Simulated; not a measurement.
# C2HF2NSe at 2 levels of theory: results, times and hardware

C2HF2NSe has 7 atoms, and is taken here as neutral and with spin multiplicity 3, which need not be its ground state. A run at the PBE0-D3(BJ)-ATM/cc-pVTZ level (207 basis functions) finished in 61 s, on 4 threads of an Arm Neoverse V1.

Neighbour distances include: C–Se 1.63 to 2.18 Å, C–F 1.26 Å, C–N 1.36 to 1.51 Å, C–C 1.70 Å. No bond of normal length joins C2HFNSe and F, which come within 1.69 Å. The geometry need not be a minimum. Single point with forces, run with an electronic-structure code. Settings: cc-pVTZ (207 functions); unrestricted; scalar-relativistic. PBE0-D3(BJ)-ATM took 61 s on 4 threads of an Arm Neoverse V1. Result: energy −2754.20480 hartree, dipole 4.07 D.

Another geometry was used too. Neighbour distances include: N–Se 2.37 Å, C–Se 1.74 to 1.87 Å, C–F 1.20 to 1.23 Å, C–N 1.16 to 1.32 Å. The geometry need not be a minimum. Single point with forces, run with an electronic-structure code. Settings: cc-pVTZ (207 functions); unrestricted. wPBEh took 13 s on 4 threads of an Arm Neoverse V1. Result: energy −2732.07040 hartree, dipole 1.01 D.

The PBE0-D3(BJ)-ATM run was launched with `dft run in.yaml --threads 4 --pin off --events-out ev --progress --plain --max-ram 10444MiB`.

Times are wall-clock times, each measured once on a shared host, where other jobs can slow it. The times of the program are those of a development build of December 2026. Unless noted, its times include a search for a lower state from other starts. The results hold for the settings shown, and need not be converged.
